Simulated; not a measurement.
# C2H3AlN at 3 levels of theory: results, times and hardware

C2H3AlN has 7 atoms, and is taken here as neutral and with spin multiplicity 2. A run at the B3LYP/def2-SVP level (75 basis functions) needed 3.6 s, on 1 thread of an Intel Xeon Platinum 8259CL (Cascade Lake). Every run below took under ten seconds.

Neighbour distances include: Al–N 1.78 Å, Al–C 1.92 Å, C–C 1.23 Å, N–H 1.02 Å. Single points, computed with an electronic-structure code. Settings: def2-SVP (75 functions); unrestricted. Each run used 1 thread of an Intel Xeon Platinum 8259CL (Cascade Lake).

| Method | Energy (hartree) | Wall time |
| --- | --- | --- |
| PBE | −374.64969 | 2.3 s |
| B3LYP | −374.97868 | 3.6 s |

No cost ratio is given, because of searches for a lower state.

Another geometry was used too. Neighbour distances include: Al–N 1.80 Å, Al–C 1.99 Å, C–C 1.21 Å, N–H 1.02 Å. Single point, run with an electronic-structure code. Settings: def2-SVP (75 functions); unrestricted; no search from other starts. r²SCAN-D4 took 3.0 s on 1 thread of an Arm Neoverse V2. Result: energy −374.83506 hartree.

The B3LYP run was launched with `dft run input.yaml --threads 1 --pin off --max-ram 3480MiB --events-out events.jsonl --progress --plain --runs-dir runs`.

Times are wall-clock times, each measured once on a host shared with other jobs, which makes it rough. The times of the program are those of a development build of December 2026. Unless noted, its times include a search for a lower state from other starts. Results belong to these settings; their convergence is not shown here.
